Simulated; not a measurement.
# How long does CCSD(T) take for BSi3NH10?

BSi3NH10 has 15 atoms, and is taken here as neutral and with spin multiplicity 1. A run at the CCSD(T)/def2-SVP level (132 basis functions) finished in 6.9 s, on 2 threads of an Intel Xeon 6975P-C (Granite Rapids). Every run below took under ten seconds.

Neighbour distances include: Si–Si 2.36 Å, Si–N 1.72 to 1.78 Å, B–Si 2.03 Å, Si–H 1.49 to 1.58 Å. Single points, run with an electronic-structure code. Each one ran with 2 threads of an Intel Xeon 6975P-C (Granite Rapids).

| Method | Basis | Energy (hartree) | Correlation energy (hartree) | Wall time | Notes |
| --- | --- | --- | --- | --- | --- |
| MP2 | def2-TZVPP (328 functions) | −952.52682 | −0.70924 | 7.2 s | 17 frozen orbitals |
| CCSD(T) | def2-SVP (132 functions) | −952.08045 | −0.67173 | 6.9 s | 17 frozen orbitals |

No ratio is drawn from the two times, since the runs differ in settings.

Another geometry was used too. Neighbour distances include: Si–Si 2.30 Å, Si–N 1.74 Å, B–Si 1.95 Å, Si–H 1.47 to 1.49 Å. Single point, run with an electronic-structure code. Settings: def2-SVP (132 functions); no search from other starts. r²SCAN-D4 took 1.4 s on 2 threads of an Intel Xeon 6975P-C (Granite Rapids). Result: energy −953.60131 hartree, HOMO–LUMO gap 2.70 eV.

The CCSD(T)/def2-SVP run was launched with `dft run input.yaml --threads 2 --pin off --max-ram 5220MiB --events-out events.jsonl --progress --plain --runs-dir runs`.

Each time is the wall time of a single run on a shared host, where other jobs can slow it. The times of the program are those of a development build of December 2026. Unless noted, its times include a search for a lower state from other starts. Results belong to these settings; their convergence is not shown here.
